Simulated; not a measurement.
C4H4BrFO2: results and run times by method

C4H4BrFO2 (SMILES O=C(O)C(=CF)CBr) has 12 atoms, and is taken here as neutral and with spin multiplicity 1. A run at the CCSD(T)/def2-SVP level (150 basis functions) needed 3.3 min, on 2 threads of an Arm Neoverse N1. Every run below took under five minutes.

Neighbour distances include: C–Br 1.99 Å, C–F 1.32 Å, C–O 1.21 to 1.34 Å, C–C 1.34 to 1.49 Å. Single points, computed with an electronic-structure code. Hardware for each run: 2 threads of an Arm Neoverse N1.

Method   Basis                       Energy (hartree)  Correlation energy (hartree)  Wall time  Notes
MP2      def2-TZVPP (321 functions)  −2977.16079       −1.62251                      40 s       16 frozen orbitals
CCSD(T)  def2-SVP (150 functions)    −2976.11684       −1.37569                      3.3 min    16 frozen orbitals

No cost ratio is given, since the runs differ in settings.

Another geometry was used too. Neighbour distances include: C–Br 1.97 Å, C–F 1.32 Å, C–O 1.20 to 1.33 Å, C–C 1.33 to 1.49 Å. Single point, run with an electronic-structure code. Settings: def2-SVP (150 functions); no search from other starts. r²SCAN-D4 took 5.7 s on 2 threads of an Arm Neoverse N1. Result: energy −2978.44457 hartree.

The CCSD(T)/def2-SVP run was launched with:
    dft run input.yaml --threads 2 --pin off --max-ram 5220MiB --events-out events.jsonl --progress --plain --runs-dir runs

Times are wall-clock times, each measured once on a host shared with other jobs, which makes it rough. The times of the program are those of a development build of December 2026. Unless noted, its times include a search for a lower state from other starts. Results belong to these settings; their convergence is not shown here.
